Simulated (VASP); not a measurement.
How long does HSE06 take for Ga5Al4N9?

The system is an interface cell of composition Ga5Al4N9. A run at the HSE06 level (18 atoms, 4×4×1 k mesh) finished in 22 min in VASP, with 4 MPI ranks on an Intel Xeon Platinum 8488C (Sapphire Rapids).

Cell: 18 atoms, edges of 3.181, 3.181 and 22.989 Å, angles of 90°, 90° and 120°. Single points with forces and stress, computed with VASP 6.6.1. Settings: plane waves to 520 eV with PAW (Al, Ga_d, N); no spin polarisation.

Method  k mesh  Gap (eV)  Largest force (eV/Å)  Wall time  Hardware                                                  Notes
PBEsol  6×6×1   2.11      0.011                 3.1 min    1 MPI rank, Intel Xeon Platinum 8481C (Sapphire Rapids)   also fields on a grid
HSE06   4×4×1   3.42      0.076                 22 min     4 MPI ranks, Intel Xeon Platinum 8488C (Sapphire Rapids)  PRECFOCK = Fast

No ratio is drawn from the two times, since the runs differ in hardware and settings. The time of HSE06 includes a first step with PBE, which took 41 s.

Each step of the HSE06 run was launched with:
    mpirun -np 4 vasp_std > vasp.out

Times are wall-clock times, each measured once on a shared host, where other jobs can slow it. Gaps lie between the cell's highest filled and lowest empty level on the k mesh. The results hold for the settings shown, and need not be converged.
